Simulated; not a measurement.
# What PBE and r²SCAN cost for RuIrSi3

The system is a crystal of composition RuIrSi3. A run at the r²SCAN level (5 atoms, 12×12×6 k mesh) took 37 s, on 1 thread of an AMD EPYC 7R43 (Zen 3).

Cell: 5 atoms, space group P3m1, edges of 3.979, 3.979 and 5.294 Å, angles of 90°, 90° and 120°, 14.52 Å³ per atom. Single points with forces and stress, run with an electronic-structure code. Settings: a 12×12×6 k mesh; no spin polarisation. Each run used 1 thread of an AMD EPYC 7R43 (Zen 3).
- PBE (plane waves to 420 eV with PAW; also bands on a path, DOS, Bader charges, populations and fields on a grid): 2.3 min; no gap, pressure 0.0 GPa, largest force 0.002 eV/Å
- r²SCAN (plane waves to 500 eV with PAW): 37 s; no gap, pressure −4.8 GPa, largest force 0.132 eV/Å

No ratio is drawn from the two times, since the runs differ in settings.

The r²SCAN run was launched with `dft run input.yaml --threads 1 --pin off --max-ram 2560MiB --backend cpu --events-out ev --progress --plain --runs-dir out`.

Each time is the wall time of a single run on a shared host, where other jobs can slow it. The program was a development build of December 2026, and later builds may differ in speed. Results belong to these settings; their convergence is not shown here.
